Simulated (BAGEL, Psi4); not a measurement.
# BNH5F at 2 levels of theory: results, times and hardware

BNH5F has 8 atoms, and is taken here with a charge of +1 and with spin multiplicity 2. A run at the PWPB95-D4/STO-6G level (20 basis functions) needed 12 s in Psi4, on 1 thread of an Intel Xeon Platinum 8259CL (Cascade Lake).

Neighbour distances: B–F 1.39 Å, B–N 1.68 Å, N–H 1.01 Å, B–H 1.19 Å. Single point, computed with Psi4 1.11. Settings: STO-6G (20 functions); unrestricted; density fitting; density fitting for correlation. PWPB95-D4 (3 frozen orbitals) took 12 s on 1 thread of an Intel Xeon Platinum 8259CL (Cascade Lake). Result: energy −181.26198 hartree.

The geometry is the same as above. Single point, run with BAGEL 1.2.2. Settings: def2-SVPD (103 functions); unrestricted; density fitting with qzvpp-jkfit. HF took 1.8 s on 1 thread of an Arm Neoverse V1. Result: energy −181.03749 hartree.

The PWPB95-D4/STO-6G run was launched with `psi4 -i input.inp -o input.out -n 1`.

Each time is the wall time of a single run on a shared host, where other jobs can slow it. Results belong to these settings; their convergence is not shown here.
